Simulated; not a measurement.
# What LDA and r²SCAN cost for W4Se8

The system is a slab of composition W4Se8. A relaxation of the atoms and part of the cell at the r²SCAN level (12 atoms, 9×9×1 k mesh) finished in 3.1 min, on 8 threads of an Intel Xeon 6975P-C (Granite Rapids).

Starting cell: 12 atoms, edges of 3.281, 3.281 and 71.103 Å, angles of 90°, 90° and 120°. Relaxations of the atoms and part of the cell, run with an electronic-structure code. Settings: a 9×9×1 k mesh; no spin polarisation. Hardware for each run: 8 threads of an Intel Xeon 6975P-C (Granite Rapids).
- LDA (plane waves to 420 eV with PAW; also fields on a grid): 55 s; gap 1.12 eV
- r²SCAN (plane waves to 500 eV with PAW): 3.1 min; gap 1.47 eV

No cost ratio is given, since the runs differ in settings.

The r²SCAN run was launched with `dft run input.yaml --threads 8 --pin off --max-ram 22528MiB --backend cpu --events-out ev --progress --plain --runs-dir out`.

Each time is the wall time of a single run on a host shared with other jobs, which makes it rough. The times of the program are those of a development build of December 2026. Gaps lie between the cell's highest filled and lowest empty level on the k mesh. The results hold for the settings shown, and need not be converged.
